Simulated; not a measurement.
What LDA and r²SCAN cost for AcSe3

The system is a crystal of composition AcSe3. A relaxation at fixed volume at the r²SCAN+rVV10 level (4 atoms, 8×8×8 k mesh) took 38 s, on 4 threads of an Arm Neoverse V2. Every run below took under a minute.

Starting cell: 4 atoms, space group I4/mmm, edges of 6.215 Å, angles of 139°, 139° and 59.4°, 25.62 Å³ per atom. Relaxations at fixed volume, run with an electronic-structure code. Settings: plane waves to 600 eV with PAW; an 8×8×8 k mesh; no spin polarisation.

Method        Gap (eV)  Wall time  Hardware
LDA           none      31 s       4 threads, AMD EPYC 7R43 (Zen 3)
r²SCAN+rVV10  none      38 s       4 threads, Arm Neoverse V2

No ratio is drawn from the two times, since the runs differ in hardware.

The r²SCAN+rVV10 run was launched with:
    dft run input.yaml --threads 4 --pin off --max-ram 6144MiB --backend cpu --events-out ev --progress --plain --runs-dir out

Each time is the wall time of a single run on a shared host, where other jobs can slow it. The times of the program are those of a development build of December 2026. The results hold for the settings shown, and need not be converged.
